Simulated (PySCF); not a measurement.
# Timings for C5H4FNO: PBE0 and B3LYP

C5H4FNO (SMILES [O-][n+]1cccc(F)c1) has 12 atoms, and is taken here as neutral and with spin multiplicity 1. A TDDFT calculation at the B3LYP/def2-SVPD level (198 basis functions) took 61 s in PySCF, on 1 thread of an Intel Xeon at 2.7 GHz.

Neighbour distances include: N–O 1.22 Å, C–F 1.36 Å, C–N 1.32 to 1.38 Å, C–C 1.36 to 1.40 Å. TDDFT calculation with polarisability and fields on a grid, computed with PySCF 2.14.0 (with in-house routines). Settings: def2-SVPD (198 functions); density fitting. B3LYP (5 singlets and 2 triplets) took 61 s on 1 thread of an Intel Xeon at 2.7 GHz. Result: lowest singlet excitation 4.20 eV, HOMO–LUMO gap 4.72 eV.

The geometry is the same as above. NMR calculation with field gradients and fields on a grid, computed with PySCF 2.14.0 (with in-house routines). Settings: pcSseg-1 (156 functions); density fitting. PBE0 took 43 s on 1 thread of an Intel Xeon at 2.7 GHz. Result: mean C shielding 46.4 ppm, mean H shielding 23.87 ppm, HOMO–LUMO gap 5.13 eV.

Each time is the wall time of a single run on a host shared with other jobs, which makes it rough. Results belong to these settings; their convergence is not shown here.
